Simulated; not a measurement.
# Timings for Ga33As31: r²SCAN and HSE06

The system is a supercell of composition Ga33As31 with a charge of −2 per cell. A run at the HSE06 level (64 atoms, 1×1×1 shifted k mesh) needed 64 s, on one NVIDIA GB300 GPU and 8 threads of an Arm Neoverse V2. Every run below took under five minutes.

Cell: 64 atoms, edges of 11.320 Å, angles of 90°, 22.67 Å³ per atom. Single points with forces, populations and analysis of states, run with an electronic-structure code. Settings: a 1×1×1 shifted k mesh; no spin polarisation; symmetry off. Each run used one NVIDIA GB300 GPU and 8 threads of an Arm Neoverse V2.
- r²SCAN (plane waves to 500 eV with PAW): 8.9 s; gap 1.31 eV, largest force 0.054 eV/Å
- HSE06 (plane waves to 420 eV with PAW): 64 s; largest force 0.075 eV/Å

No cost ratio is given, since the runs differ in settings. At one k point in this cell, the results of HSE06 may be off.

The HSE06 run was launched with `dft run in.yaml --threads 8 --pin off --max-ram 118750MiB --runs-dir r --events-out ev --progress --plain --backend cuda --devices 0,`.

Each time is the wall time of a single run on a host shared with other jobs, which makes it rough. Other jobs may have used the GPU too. The program was a development build of December 2026, and later builds may differ in speed. Gaps lie between the cell's highest filled and lowest empty level on the k mesh. The results hold for the settings shown, and need not be converged.
